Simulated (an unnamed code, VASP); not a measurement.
# HF at 2 levels of theory: results, times and hardware

The system is a crystal of composition HF. A relaxation of cell and atoms at the r²SCAN+rVV10 level (4 atoms, 12×12×4 k mesh) took 16 s in the unnamed code, on 2 threads of an Arm Neoverse V2.

Starting cell: 4 atoms, space group P6_3/mmc, edges of 2.328, 2.328 and 6.676 Å, angles of 90°, 90° and 120°, 7.84 Å³ per atom. Relaxation of cell and atoms, computed with the unnamed code. Settings: plane waves to 500 eV with PAW; a 12×12×4 k mesh; no spin polarisation. r²SCAN+rVV10 took 16 s on 2 threads of an Arm Neoverse V2. Result: relaxed volume 6.35 Å³/atom, gap 7.50 eV.

The cell is the same as at the start above. Single point with forces, stress and fields on a grid, computed with VASP 6.6.1. Settings: plane waves to 600 eV with PAW (F, H); a 9×9×4 k mesh; no spin polarisation; PBEsol with 1 MPI rank on an AMD EPYC (Zen 5). Result: gap 6.57 eV, pressure −0.5 GPa.

The r²SCAN+rVV10 run was launched with `dft run input.yaml --threads 2 --pin off --max-ram 2211MiB --backend cpu --events-out ev --progress --plain --runs-dir out`.

Times are wall-clock times, each measured once on a shared host, where other jobs can slow it. The times of the unnamed code are those of a development build of December 2026. Gaps are read on the k mesh, which can miss the band edges. The results hold for the settings shown, and need not be converged.
